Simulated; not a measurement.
# C26H16F6O8S4: results and run times by method

C26H16F6O8S4 (SMILES FC(F)(F)c1sc(-c2sc(-c3sc(-c4sc(C(F)(F)F)c5c4OCCO5)c4c3OCCO4)c3c2OCCO3)c2c1OCCO2) has 60 atoms, and is taken here as neutral and with spin multiplicity 1. A run at the PBE0-D4/def2-SVP level (712 basis functions) took 14 s, on one NVIDIA H100 GPU and 4 threads of an AMD EPYC 7R13 (Zen 3), building on an earlier run.

Neighbour distances include: C–S 1.73 to 1.75 Å, C–F 1.35 Å, C–O 1.35 to 1.43 Å, C–C 1.38 to 1.52 Å. Single points, computed with an electronic-structure code. Settings: def2-SVP (712 functions); no search from other starts; density fitting; started from an earlier run. Each one ran with one NVIDIA H100 GPU and 4 threads of an AMD EPYC 7R13 (Zen 3).

| Method | Energy (hartree) | HOMO–LUMO gap (eV) | Dipole (D) | Wall time | Notes |
| --- | --- | --- | --- | --- | --- |
| PBE-D4 | −3788.86906 | 2.07 | 12.67 | 8.5 s | also forces |
| r²SCAN-D4 | −3790.65096 | 2.23 | – | 8.0 s |  |
| PBE0-D4 | −3789.02499 | 3.51 | 13.25 | 14 s | also forces |

No ratio to PBE-D4 is drawn for r²SCAN-D4 or PBE0-D4, because of different settings or a start from an earlier run.

The PBE0-D4 run was launched with `dft run in.yaml --threads 4 --pin off --events-out ev --progress --plain --max-ram 41984MiB --backend cuda --devices 0, --max-vram 37GiB`.

Each time is the wall time of a single run on a host shared with other jobs, which makes it rough. Other jobs may have used the GPU too. The times of the program are those of a development build of December 2026. Results belong to these settings; their convergence is not shown here.
